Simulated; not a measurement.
# What HF and r²SCAN cost for C4H12N2

C4H12N2 (SMILES CCC(N)NC) has 18 atoms, and is taken here as neutral and with spin multiplicity 1. A run at the r²SCAN-D4/def2-SVP level (144 basis functions) finished in 7.5 s, on 2 threads of an AMD EPYC (Zen 3). Every run below took under ten seconds.

Neighbour distances: C–N 1.44 to 1.46 Å, C–C 1.52 to 1.54 Å, N–H 1.01 to 1.02 Å, C–H 1.09 to 1.10 Å. Single points, computed with an electronic-structure code. Each one ran with 2 threads of an AMD EPYC (Zen 3).

| Method | Basis | Energy (hartree) | Wall time | Notes |
| --- | --- | --- | --- | --- |
| r²SCAN-D4 | def2-SVP (144 functions) | −268.77974 | 7.5 s | no search from other starts |
| HF | STO-3G (42 functions) | −264.08546 | 1.2 s |  |

No ratio is drawn from the two times, since the runs differ in settings.

The r²SCAN-D4/def2-SVP run was launched with `dft run input.yaml --threads 2 --pin off --max-ram 4350MiB --events-out events.jsonl --progress --plain --runs-dir runs`.

Each time is the wall time of a single run on a host shared with other jobs, which makes it rough. The times of the program are those of a development build of December 2026. Unless noted, its times include a search for a lower state from other starts. Results belong to these settings; their convergence is not shown here.
